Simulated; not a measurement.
# What HF and r²SCAN cost for C4H9OPSi

C4H9OPSi has 16 atoms, and is taken here as neutral and with spin multiplicity 1. A run at the r²SCAN-D4/def2-SVP level (151 basis functions) took 1.8 s, on 2 threads of an Intel Xeon 6975P-C (Granite Rapids).

Neighbour distances include: Si–P 2.23 Å, Si–O 1.67 Å, Si–C 1.92 to 2.28 Å, C–O 1.39 Å. Single points, run with an electronic-structure code. Each run used 2 threads of an Intel Xeon 6975P-C (Granite Rapids).
- r²SCAN-D4 (def2-SVP, 151 functions; no search from other starts): 1.8 s; energy −863.34872 hartree, HOMO–LUMO gap 4.58 eV
- HF (STO-3G, 52 functions): 0.24 s; energy −851.21845 hartree

No cost ratio is given, since the runs differ in settings.

The r²SCAN-D4/def2-SVP run was launched with `dft run input.yaml --threads 2 --pin off --max-ram 5220MiB --events-out events.jsonl --progress --plain --runs-dir runs`.

Times are wall-clock times, each measured once on a shared host, where other jobs can slow it. The times of the program are those of a development build of December 2026. Unless noted, its times include a search for a lower state from other starts. Results belong to these settings; their convergence is not shown here.
